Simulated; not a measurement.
# The cost of calculations on C11H14N4

C11H14N4 has 29 atoms, and is taken here with a charge of −1 and with spin multiplicity 2. A run at the PBE0-D4/def2-SVP level (280 basis functions) finished in 30 s, on 4 threads of an Arm Neoverse V1.

Neighbour distances: C–N 1.18 to 1.54 Å, C–C 1.37 to 1.53 Å, C–H 1.10 to 1.11 Å. Single points, computed with an electronic-structure code. Settings: def2-SVP (280 functions); unrestricted; no search from other starts. Hardware for each run: 4 threads of an Arm Neoverse V1.
- PBE-D4 (started from an earlier run): 14 s; energy −645.28053 hartree
- PBE0-D4: 30 s; energy −645.31350 hartree

No ratio is drawn from the two times, since the runs differ in settings. The highest filled level lies above zero in at least one run, where the extra charge is then held only by the finite basis.

The PBE0-D4 run was launched with `dft run in.yaml --threads 4 --pin off --events-out ev --progress --plain --max-ram 6963MiB`.

Each time is the wall time of a single run on a shared host, where other jobs can slow it. The times of the program are those of a development build of December 2026. The results hold for the settings shown, and need not be converged.
